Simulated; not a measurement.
# What PBE and CCSD(T) cost for HBrCl2

HBrCl2 (SMILES Br.ClCl) has 4 atoms, and is taken here as neutral and with spin multiplicity 1. A run at the CCSD(T)/def2-TZVPPD level (176 basis functions) finished in 37 s, on 4 threads of an Arm Neoverse V1. Every run below took under a minute.

Neighbour distances: Cl–Cl 1.99 Å, Br–H 1.42 Å. No bond of normal length joins HBr and Cl2, which come within 3.28 Å. Single points, run with an electronic-structure code. Each run used 4 threads of an Arm Neoverse V1.

| Method | Basis | Energy (hartree) | Correlation energy (hartree) | HOMO–LUMO gap (eV) | Wall time | Notes |
| --- | --- | --- | --- | --- | --- | --- |
| PBE-D4 | def2-TZVPPD (176 functions) | −3494.39855 | – | – | 1.3 s |  |
| revPBE-D4 | def2-TZVPPD (176 functions) | −3494.77795 | – | – | 1.3 s |  |
| B97M-V | def2-TZVPPD (176 functions) | −3494.44954 | – | – | 4.4 s |  |
| r²SCAN-D4 | def2-TZVPPD (176 functions) | −3495.07576 | – | – | 2.9 s |  |
| HF | STO-3G (37 functions) | −3454.33958 | – | – | 0.10 s |  |
| B3LYP-D4 | def2-TZVPPD (176 functions) | −3495.21981 | – | – | 2.1 s |  |
| HSE06-D4 | def2-TZVPPD (176 functions) | −3494.54413 | – | – | 2.1 s |  |
| PBE0-D4 | def2-TZVPPD (176 functions) | −3494.55510 | – | 5.63 | 2.2 s |  |
| B2PLYP | def2-TZVPPD (176 functions) | −3494.51095 | – | – | 3.4 s | 19 frozen orbitals |
| MP2 | def2-QZVPPD (289 functions) | −3493.09138 | −1.03225 | – | 7.0 s | 19 frozen orbitals |
| CCSD(T) | def2-TZVPPD (176 functions) | −3492.73140 | −0.74655 | – | 37 s | 19 frozen orbitals |

With matching settings and hardware, PBE0-D4/def2-TZVPPD took about 1.6 times as long as PBE-D4/def2-TZVPPD, B2PLYP/def2-TZVPPD about 2.6 times and CCSD(T)/def2-TZVPPD about 28 times. No ratio to PBE-D4/def2-TZVPPD is drawn for MP2/def2-QZVPPD, since the runs differ in settings.

The CCSD(T)/def2-TZVPPD run was launched with `dft run in.yaml --threads 4 --pin off --events-out ev --progress --plain --max-ram 9574MiB`.

Each time is the wall time of a single run on a shared host, where other jobs can slow it. The program was a development build of December 2026, and later builds may differ in speed. Unless noted, its times include a search for a lower state from other starts. The results hold for the settings shown, and need not be converged.
